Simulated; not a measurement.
# How long does PBE0 take for C3H10NS3V?

C3H10NS3V has 18 atoms, and is taken here with a charge of −1 and with spin multiplicity 2. A run at the PBE0-D4/def2-SVP level (191 basis functions) finished in 23 s, on 4 threads of an Intel Xeon 6975P-C (Granite Rapids). Every run below took under a minute.

Neighbour distances include: V–S 2.21 Å, V–N 1.59 Å, C–S 1.82 Å, N–H 1.02 Å. Single points, run with an electronic-structure code. Settings: def2-SVP (191 functions); unrestricted; no search from other starts. Each run used 4 threads of an Intel Xeon 6975P-C (Granite Rapids).

| Method | Energy (hartree) | Wall time | Notes |
| --- | --- | --- | --- |
| LDA | −2305.36534 | 10 s | started from an earlier run |
| PBE-D4 | −2312.24261 | 12 s | started from an earlier run |
| PBE0-D4 | −2312.35306 | 23 s |  |

No ratio to PBE-D4 is drawn for PBE0-D4, since the runs differ in settings. The highest filled level lies above zero in at least one run, where the extra charge is then held only by the finite basis.

The PBE0-D4 run was launched with `dft run in.yaml --threads 4 --pin off --events-out ev --progress --plain --max-ram 4787MiB`.

Each time is the wall time of a single run on a shared host, where other jobs can slow it. The times of the program are those of a development build of December 2026. Results belong to these settings; their convergence is not shown here.
